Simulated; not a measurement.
# Timings for Sn3Si3: PBE, CCSD(T) and more

Sn3Si3 has 6 atoms, and is taken here with a charge of +1 and with spin multiplicity 2. A run at the CCSD(T)/def2-SVP level (132 basis functions) finished in 79 s, on 4 threads of an Intel Xeon Platinum 8259CL (Cascade Lake), building on an earlier run. Every run below took under five minutes.

Neighbour distances: Sn–Sn 3.30 Å, Sn–Si 2.68 to 2.96 Å, Si–Si 2.43 Å. Single points, computed with an electronic-structure code. Settings: unrestricted; no search from other starts; core potential. Hardware for each run: 4 threads of an Intel Xeon Platinum 8259CL (Cascade Lake).

| Method | Basis | Energy (hartree) | Correlation energy (hartree) | Wall time | Notes |
| --- | --- | --- | --- | --- | --- |
| PBE-D4 | def2-TZVP (261 functions) | −1510.86664 | – | 8.5 s | started from an earlier run |
| r²SCAN-D4 | def2-TZVP (261 functions) | −1511.43307 | – | 20 s | started from an earlier run |
| PBE0-D4 | def2-TZVP (261 functions) | −1510.94020 | – | 38 s |  |
| CCSD(T) | def2-SVP (132 functions) | −1506.98466 | −0.64745 | 79 s | 27 frozen orbitals; started from an earlier run |

No ratio to PBE-D4/def2-TZVP is drawn for r²SCAN-D4/def2-TZVP, PBE0-D4/def2-TZVP or CCSD(T)/def2-SVP, because of different settings or a start from an earlier run. ⟨S²⟩ of the unrestricted determinant reaches 1.04, against 0.75 for a pure spin state.

The CCSD(T)/def2-SVP run was launched with `dft run in.yaml --threads 4 --pin off --events-out ev --progress --plain --max-ram 4787MiB`.

Each time is the wall time of a single run on a shared host, where other jobs can slow it. The program was a development build of December 2026, and later builds may differ in speed. Results belong to these settings; their convergence is not shown here.
